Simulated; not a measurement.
How long does HSE06 take for B23AsO36?

The system is a supercell of composition B23AsO36 with a charge of −1 per cell. A run at the HSE06 level (60 atoms, 1×1×1 shifted k mesh) finished in 2.6 min, on 8 threads of an Arm Neoverse V2, building on an earlier run. Every run below took under five minutes.

Cell: 60 atoms, edges of 11.257, 11.257 and 9.429 Å, angles of 131.3°, 131.3° and 84°, 9.13 Å³ per atom. Single points with forces, computed with an electronic-structure code. Settings: a 1×1×1 shifted k mesh; spin-polarised; total moment held. Each one ran with 8 threads of an Arm Neoverse V2.

Method  Basis                         Gap (eV)  Largest force (eV/Å)  Net moment (μB)  Wall time  Notes
PBEsol  PAW (an earlier set), 420 eV  0.97      0.021                 1.00             4.6 s      started from an earlier run
r²SCAN  PAW (an earlier set), 500 eV  1.67      0.314                 1.00             22 s
HSE06   PAW (an earlier set), 420 eV  2.48      0.482                 1.00             2.6 min    started from an earlier run; also populations, field gradients and analysis of states

No ratio to PBEsol is drawn for r²SCAN or HSE06, since the runs differ in settings. The gap is 1.51 eV wider with HSE06 than with PBEsol.

The HSE06 run was launched with:
    dft run input.yaml --threads 8 --pin off --max-ram 19783MiB --backend cpu --events-out ev --progress --plain --runs-dir out

Each time is the wall time of a single run on a host shared with other jobs, which makes it rough. The program was a development build of December 2026, and later builds may differ in speed. With spin, its times can include a search for a lower state. Gaps lie between the cell's highest filled and lowest empty level on the k mesh. The 1×1×1 mesh is coarse, and a denser one would cost more. Results belong to these settings; their convergence is not shown here.
